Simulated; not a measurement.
# How long does r²SCAN take for C3H12B2NP?

C3H12B2NP (SMILES BCB(P)N(C)C) has 19 atoms, and is taken here as neutral and with spin multiplicity 1. A run at the r²SCAN-D4/def2-SVP level (162 basis functions) finished in 2.3 s, on 4 threads of an Arm Neoverse V1. Every run below took under ten seconds.

Neighbour distances include: B–P 1.94 Å, C–N 1.45 Å, B–N 1.39 Å, B–C 1.56 to 1.61 Å. Single points, computed with an electronic-structure code. Each run used 4 threads of an Arm Neoverse V1.

| Method | Basis | Energy (hartree) | Wall time | Notes |
| --- | --- | --- | --- | --- |
| r²SCAN-D4 | def2-SVP (162 functions) | −566.91916 | 2.3 s | no search from other starts |
| HF | STO-3G (51 functions) | −558.65982 | 0.24 s |  |

No ratio is drawn from the two times, since the runs differ in settings.

The r²SCAN-D4/def2-SVP run was launched with `dft run input.yaml --threads 4 --pin off --max-ram 7830MiB --events-out events.jsonl --progress --plain --runs-dir runs`.

Each time is the wall time of a single run on a shared host, where other jobs can slow it. The times of the program are those of a development build of December 2026. Unless noted, its times include a search for a lower state from other starts. The results hold for the settings shown, and need not be converged.
